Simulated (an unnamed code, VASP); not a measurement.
# The cost of calculations on GaAl3N4

The system is an interface cell of composition GaAl3N4. A run at the HSE06 level (8 atoms, 4×4×1 k mesh) finished in 4.0 s in the unnamed code, on 7 threads of an Arm Neoverse V2.

Cell: 8 atoms, edges of 3.114, 3.114 and 10.110 Å, angles of 90°, 90° and 120°. Single point with forces, populations and analysis of states, computed with the unnamed code. Settings: plane waves to 420 eV with PAW; a 4×4×1 k mesh; no spin polarisation. HSE06 took 4.0 s on 7 threads of an Arm Neoverse V2. Result: gap 4.71 eV, largest force 0.097 eV/Å.

The cell is the same as above. Single point with forces and stress, run with VASP 6.6.1. Settings: plane waves to 520 eV with PAW (Al, Ga_d, N); a 6×6×2 k mesh; no spin polarisation. PBEsol result: gap 3.31 eV, largest force 0.019 eV/Å.

The HSE06 run was launched with `dft run in.yaml --threads 7 --pin off --max-ram 13300MiB --runs-dir r --events-out ev --progress --plain`.

Times are wall-clock times, each measured once on a shared host, where other jobs can slow it. The times of the unnamed code are those of a development build of December 2026. Gaps lie between the cell's highest filled and lowest empty level on the k mesh. The results hold for the settings shown, and need not be converged.
